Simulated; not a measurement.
# The cost of calculations on Hf33O63

The system is a supercell of composition Hf33O63 with a charge of +2 per cell. A run at the HSE06 level (96 atoms, 1×1×1 shifted k mesh) took 86 s, on one NVIDIA GB300 GPU and 8 threads of an Arm Neoverse V2. Every run below took under five minutes.

Cell: 96 atoms, edges of 10.192, 10.353 and 10.541 Å, angles of 90°, 99.6° and 90°, 11.42 Å³ per atom. Single points with forces, populations and analysis of states, run with an electronic-structure code. Settings: a 1×1×1 shifted k mesh; no spin polarisation; symmetry off.
- PBE (plane waves to 420 eV with PAW): 11 s on one NVIDIA H100 GPU and 4 threads of an AMD EPYC 7R13 (Zen 3); gap 0.76 eV, largest force 0.312 eV/Å
- r²SCAN (plane waves to 500 eV with PAW): 17 s on one NVIDIA H100 GPU and 4 threads of an AMD EPYC 7R13 (Zen 3); gap 0.97 eV, largest force 0.381 eV/Å
- HSE06 (plane waves to 420 eV with PAW): 86 s on one NVIDIA GB300 GPU and 8 threads of an Arm Neoverse V2; gap 1.53 eV, largest force 0.361 eV/Å

No ratio to PBE is drawn for r²SCAN or HSE06, since the runs differ in hardware or settings. From PBE to HSE06 the gap goes from 0.76 to 1.53 eV.

The HSE06 run was launched with `dft run in.yaml --threads 8 --pin off --max-ram 118750MiB --runs-dir r --events-out ev --progress --plain --backend cuda --devices 0,`.

Times are wall-clock times, each measured once on a shared host, where other jobs can slow it. Other jobs may have used the GPU too. The times of the program are those of a development build of December 2026. Gaps lie between the cell's highest filled and lowest empty level on the k mesh. The results hold for the settings shown, and need not be converged.
